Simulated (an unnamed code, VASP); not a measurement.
# The cost of calculations on PbGeO3

The system is a crystal of composition PbGeO3. A run at the HSE06 level (5 atoms, 4×4×4 k mesh) finished in 85 s in the unnamed code, on one NVIDIA H100 GPU and 2 threads of an AMD EPYC 7R13 (Zen 3).

Cell: 5 atoms, space group Pm-3m, edges of 3.840 Å, angles of 90°, 11.33 Å³ per atom. Single points with forces and stress, computed with the unnamed code. Settings: no spin polarisation.

| Method | Basis | k mesh | Gap (eV) | Pressure (GPa) | Wall time | Hardware | Notes |
| --- | --- | --- | --- | --- | --- | --- | --- |
| PBE | PAW, 420 eV | 4×4×4 | none | 7.9 | 0.86 s | 4 threads, Arm Neoverse V1 | also fields on a grid |
| r²SCAN | PAW, 500 eV | 6×6×6 | 0.15 | 0.0 | 2.4 s | 2 threads, AMD EPYC 7R13 (Zen 3) | also bands on a path and fields on a grid |
| HSE06 | PAW, 420 eV | 4×4×4 | 0.86 | −1.2 | 85 s | 1 × NVIDIA H100 + 2 threads, AMD EPYC 7R13 (Zen 3) | also bands on a path |
| PBE0 | PAW, 420 eV | 4×4×4 | 1.54 | −1.2 | 60 s | 1 × NVIDIA H100 + 2 threads, AMD EPYC 7R13 (Zen 3) | also bands on a path |

No ratio to PBE is drawn for r²SCAN, HSE06 or PBE0, since the runs differ in hardware and settings. HSE06 gives a gap of 0.86 eV where PBE gives none.

Starting cell: 5 atoms, space group Pm-3m, edges of 3.842 Å, angles of 90°, 11.34 Å³ per atom. Relaxation of cell and atoms, run with VASP 6.6.1. Settings: plane waves to 660 eV with PAW (Ge_d, O, Pb_d); a 6×6×6 k mesh; no spin polarisation; r²SCAN+rVV10. Result: relaxed volume 11.26 Å³/atom, gap 0.19 eV.

r²SCAN+rVV10 includes a first relaxation with PBE.

Each step of the r²SCAN+rVV10 run was launched with `mpirun -np 1 vasp_std > vasp.out`.

Each time is the wall time of a single run on a host shared with other jobs, which makes it rough. Other jobs may have used the GPU too. The times of the unnamed code are those of a development build of December 2026. Gaps are read on the k mesh, which can miss the band edges. The results hold for the settings shown, and need not be converged.
